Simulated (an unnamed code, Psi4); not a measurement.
# Timings for FeF2: PBE, CCSD(T) and more

FeF2 has 3 atoms, and is taken here as neutral and with spin multiplicity 5, which need not be its ground state. A run at the CCSD(T)/def2-TZVPP level (126 basis functions) took 16 s in the unnamed code, on 4 threads of an AMD EPYC 7R43 (Zen 3), building on an earlier run.

Neighbour distances: Fe–F 1.74 Å. Single points, computed with the unnamed code. Settings: unrestricted; started from an earlier run. Each one ran with 4 threads of an AMD EPYC 7R43 (Zen 3).

| Method | Basis | Energy (hartree) | Correlation energy (hartree) | Wall time | Notes |
| --- | --- | --- | --- | --- | --- |
| LDA | def2-TZVP (107 functions) | −1459.85426 | – | 1.4 s | no search from other starts |
| PBE-D4 | def2-TZVP (107 functions) | −1463.16299 | – | 2.0 s | no search from other starts |
| r²SCAN-D4 | def2-TZVP (107 functions) | −1463.48874 | – | 10 s | no search from other starts |
| CAM-B3LYP-D4 | def2-TZVP (107 functions) | −1463.61759 | – | 2.8 s | no search from other starts |
| PBE0-D4 | def2-TZVP (107 functions) | −1463.17161 | – | 8.5 s |  |
| ωB97X-V | def2-TZVP (107 functions) | −1463.36332 | – | 9.0 s | no search from other starts |
| PBE-QIDH | def2-TZVP (107 functions) | −1462.98103 | – | 8.0 s | 7 frozen orbitals; no search from other starts |
| MP2 | def2-TZVP (107 functions) | −1462.43923 | −0.92828 | 1.3 s | 7 frozen orbitals; no search from other starts |
| RPA@PBE | def2-TZVP (107 functions) | −1462.79725 | −1.40967 | 4.9 s | 7 frozen orbitals; no search from other starts |
| CCSD(T) | def2-TZVPP (126 functions) | −1462.57310 | −1.05689 | 16 s | 7 frozen orbitals; no search from other starts |

No ratio to PBE-D4/def2-TZVP is drawn for the higher levels, because of different settings or a start from an earlier run.

Another geometry was used too. Neighbour distances: Fe–F 1.81 Å. Single points, run with Psi4 1.11. Settings: unrestricted.

| Method | Basis | Energy (hartree) | Correlation energy (hartree) | Dipole (D) | Notes |
| --- | --- | --- | --- | --- | --- |
| r²SCAN | def2-TZVP (107 functions) | −1463.45757 | – | 4.88 | also forces |
| M06-2X | pcseg-2 (116 functions) | −1463.47320 | – | 5.76 | also forces |
| MP2 | aug-pcseg-1 (93 functions) | −1461.69619 | −0.51444 | – | 11 frozen orbitals; density fitting; density fitting for correlation |
| CCSD | pcseg-1 (59 functions) | −1461.65350 | −0.49358 | – | 11 frozen orbitals |

No ratio to r²SCAN/def2-TZVP is drawn for M06-2X/pcseg-2, MP2/aug-pcseg-1 or CCSD/pcseg-1, since the runs differ in hardware and settings.

The CCSD(T)/def2-TZVPP run was launched with `dft run in.yaml --threads 4 --pin off --events-out ev --progress --plain --max-ram 3916MiB`.

Times are wall-clock times, each measured once on a shared host, where other jobs can slow it. The times of the unnamed code are those of a development build of December 2026. Unless noted, its times include a search for a lower state from other starts. The results hold for the settings shown, and need not be converged.
